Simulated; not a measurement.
AlCl at 2 levels of theory: results, times and hardware

The system is a periodic cell of composition AlCl. A run at the r²SCAN level (8 atoms, 8×6×4 k mesh) needed 4.9 min, on 1 thread of an Intel Xeon 6975P-C (Granite Rapids). Every run below took under ten minutes.

Cell: 8 atoms, space group P-1, edges of 4.310, 5.031 and 9.337 Å, angles of 89.2°, 79.7° and 88.5°, 24.89 Å³ per atom. Single points with forces and stress, run with an electronic-structure code. Settings: no spin polarisation. Hardware for each run: 1 thread of an Intel Xeon 6975P-C (Granite Rapids).

Method  Basis        k mesh  Gap (eV)  Pressure (GPa)  Largest force (eV/Å)  Wall time  Notes
PBE     PAW, 420 eV  6×4×4   none      0.0             0.046                 8.6 s
r²SCAN  PAW, 500 eV  8×6×4   none      −1.2            0.213                 4.9 min    also bands on a path, DOS, Bader charges and populations

No ratio is drawn from the two times, since the runs differ in settings.

The r²SCAN run was launched with:
    dft run input.yaml --threads 1 --pin off --max-ram 2560MiB --backend cpu --events-out ev --progress --plain --runs-dir out

Times are wall-clock times, each measured once on a host shared with other jobs, which makes it rough. The program was a development build of December 2026, and later builds may differ in speed. The results hold for the settings shown, and need not be converged.
